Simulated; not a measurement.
C3H4CuFN2 at 3 levels of theory: results, times and hardware

C3H4CuFN2 has 11 atoms, and is taken here as neutral and with spin multiplicity 3, which need not be its ground state. A run at the PBE0-D4/def2-TZVP level (255 basis functions) took 39 s, on 2 threads of an AMD EPYC 7R13 (Zen 3). Every run below took under a minute.

Neighbour distances include: Cu–F 1.76 Å, Cu–C 1.86 Å, C–N 1.35 to 1.38 Å, C–C 1.36 Å. Single points, run with an electronic-structure code. Settings: def2-TZVP (255 functions); unrestricted; no search from other starts. Hardware for each run: 2 threads of an AMD EPYC 7R13 (Zen 3).

Method     Energy (hartree)  Wall time  Notes
PBE-D4     −1966.03701       25 s       started from an earlier run
r²SCAN-D4  −1966.45737       47 s       started from an earlier run
PBE0-D4    −1966.03166       39 s

No ratio to PBE-D4 is drawn for r²SCAN-D4 or PBE0-D4, because of different settings or a start from an earlier run.

The PBE0-D4 run was launched with:
    dft run in.yaml --threads 2 --pin off --events-out ev --progress --plain --max-ram 22528MiB --backend cpu

Each time is the wall time of a single run on a host shared with other jobs, which makes it rough. The program was a development build of December 2026, and later builds may differ in speed. Results belong to these settings; their convergence is not shown here.
